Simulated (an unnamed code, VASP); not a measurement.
# The cost of calculations on Ca3Cd9F24

The system is an interface cell of composition Ca3Cd9F24. A run at the HSE06 level (36 atoms, 4×4×1 k mesh) needed 28 s in the unnamed code, on one NVIDIA GB300 GPU and 8 threads of an Arm Neoverse V2.

Cell: 36 atoms, edges of 3.833, 3.833 and 32.233 Å, angles of 90°. Single point with forces, populations and analysis of states, computed with the unnamed code. Settings: plane waves to 420 eV with PAW; a 4×4×1 k mesh; no spin polarisation. HSE06 took 28 s on one NVIDIA GB300 GPU and 8 threads of an Arm Neoverse V2. Result: gap 5.28 eV, largest force 0.030 eV/Å.

The cell is the same as above. Single point with forces and stress, computed with VASP 6.6.1. Settings: plane waves to 520 eV with PAW (Ca_sv, Cd, F); a 6×6×1 k mesh; no spin polarisation; PBEsol. Result: gap 3.01 eV, largest force 0.018 eV/Å.

The HSE06 run was launched with `dft run in.yaml --threads 8 --pin off --max-ram 118750MiB --runs-dir r --events-out ev --progress --plain --backend cuda --devices 0,`.

Times are wall-clock times, each measured once on a host shared with other jobs, which makes it rough. Other jobs may have used the GPU too. The times of the unnamed code are those of a development build of December 2026. Gaps lie between the cell's highest filled and lowest empty level on the k mesh. The results hold for the settings shown, and need not be converged.
